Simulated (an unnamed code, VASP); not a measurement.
The cost of calculations on CaF2

The system is a crystal of composition CaF2. A run at the PBE0 level (6 atoms, 2×2×2 k mesh) took 7.7 min in VASP, with 1 MPI rank on an Intel Xeon.

Starting cell: 6 atoms, space group Fd-3m, edges of 6.199 Å, angles of 60°, 28.08 Å³ per atom. Relaxation of cell and atoms, run with the unnamed code. Further output: DOS, Bader charges, populations and fields on a grid. Settings: plane waves to 420 eV with PAW; a 7×7×7 k mesh; no spin polarisation; started from an earlier run; PBE. Result: relaxed volume 12.87 Å³/atom, gap 1.83 eV.

The cell is the same as at the start above. Single point with fields on a grid, computed with VASP 6.6.1. Settings: plane waves to 520 eV with PAW (Ca_sv, F); a 2×2×2 k mesh; no spin polarisation. PBE0 took 7.7 min with 1 MPI rank on an Intel Xeon. Result: gap 1.57 eV, pressure −10.8 GPa.

The time of PBE0 includes a first step with PBE, which took 27 s.

Each step of the PBE0 run was launched with:
    mpirun -np 1 vasp_std > vasp.out

Times are wall-clock times, each measured once on a host shared with other jobs, which makes it rough. The unnamed code was a development build of December 2026. Gaps are read on the k mesh, which can miss the band edges. Results belong to these settings; their convergence is not shown here.
